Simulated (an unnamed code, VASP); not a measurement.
# Si16N at 2 levels of theory: results, times and hardware

The system is a supercell of composition Si16N. A relaxation of the atoms at the r²SCAN level (17 atoms, 2×2×2 k mesh) finished in 14 min in the unnamed code, on 4 threads of an Arm Neoverse V1.

Starting cell: 17 atoms, edges of 7.679 Å, angles of 60°, 18.84 Å³ per atom. Relaxation of the atoms, run with the unnamed code. Further output: fields on a grid. Settings: plane waves to 500 eV with PAW (an earlier set); a 2×2×2 k mesh; spin-polarised. r²SCAN took 14 min on 4 threads of an Arm Neoverse V1. Result: no gap.

Starting cell: 17 atoms, edges of 7.679 Å, angles of 60°, 18.84 Å³ per atom. Its atoms' positions may differ from those above. Relaxation of the atoms, computed with VASP 6.6.1. Further output: populations. Settings: plane waves to 520 eV with PAW (N, Si); a 2×2×2 k mesh; spin-polarised; PBE, with 4 MPI ranks on an Intel Xeon Platinum 8488C (Sapphire Rapids). Result: no gap.

The r²SCAN run was launched with `dft run input.yaml --threads 4 --pin off --max-ram 10240MiB --backend cpu --events-out ev --progress --plain --runs-dir out`.

Each time is the wall time of a single run on a shared host, where other jobs can slow it. The unnamed code was a development build of December 2026, and later builds may differ in speed. The 2×2×2 mesh is coarse, and a denser one would cost more. Some runs may not have reached the lowest state. The results hold for the settings shown, and need not be converged.
